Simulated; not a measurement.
# CH2NOTe at 2 levels of theory: results, times and hardware

CH2NOTe (SMILES N[Te][C+]=O) has 6 atoms, and is taken here with a charge of +1 and with spin multiplicity 1. A geometry optimisation at the B3LYP-D4/def2-TZVP level (155 basis functions) took 1.9 min, on 1 thread of an Arm Neoverse N1. Every run below took under five minutes.

Neighbour distances at the start: N–Te 1.97 Å, C–Te 2.21 Å, C–O 1.14 Å, N–H 1.03 Å. Geometry optimisations, run with an electronic-structure code. Settings: def2-TZVP (155 functions); core potential.
- LDA: 21 s on 1 thread of an Intel Xeon Platinum 8375C (Ice Lake); energy −435.35076 hartree
- B3LYP-D4: 1.9 min on 1 thread of an Arm Neoverse N1; energy −437.16752 hartree

No cost ratio is given, since the runs differ in hardware.

The B3LYP-D4 run was launched with `dft run input.yaml --threads 1 --pin off --max-ram 2560MiB --backend cpu --events-out ev --progress --plain --runs-dir out`.

Times are wall-clock times, each measured once on a shared host, where other jobs can slow it. The times of the program are those of a development build of December 2026. Unless noted, its times include a search for a lower state from other starts. Results belong to these settings; their convergence is not shown here.
